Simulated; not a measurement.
# Timings for Li5H4: PBE, CCSD(T) and more

Li5H4 has 9 atoms, and is taken here with a charge of −1 and with spin multiplicity 1. A run at the CCSD(T)/def2-TZVPD level (121 basis functions) finished in 6.0 s, on 4 threads of an Arm Neoverse V2, building on an earlier run.

Neighbour distances: Li–Li 2.48 to 2.98 Å, Li–H 1.69 to 1.84 Å. Single points, computed with an electronic-structure code. Settings: def2-TZVPD (121 functions). Hardware for each run: 4 threads of an Arm Neoverse V2.

| Method | Energy (hartree) | Correlation energy (hartree) | HOMO–LUMO gap (eV) | Wall time | Notes |
| --- | --- | --- | --- | --- | --- |
| PBE-D4 | −39.92041 | – | 0.37 | 1.0 s | no search from other starts; started from an earlier run |
| r²SCAN-D4 | −40.00939 | – | 0.48 | 1.6 s | no search from other starts; started from an earlier run |
| PBE0-D4 | −39.94406 | – | 1.03 | 1.3 s |  |
| CCSD(T) | −39.93105 | −0.34918 | – | 6.0 s | no frozen orbitals; no search from other starts; started from an earlier run |

No ratio to PBE-D4 is drawn for r²SCAN-D4, PBE0-D4 or CCSD(T), because of different settings or a start from an earlier run. The highest filled level lies above zero in at least one run, where the extra charge is then held only by the finite basis.

The CCSD(T) run was launched with `dft run in.yaml --threads 4 --pin off --events-out ev --progress --plain --max-ram 3916MiB`.

Each time is the wall time of a single run on a host shared with other jobs, which makes it rough. The program was a development build of December 2026, and later builds may differ in speed. Unless noted, its times include a search for a lower state from other starts. The results hold for the settings shown, and need not be converged.
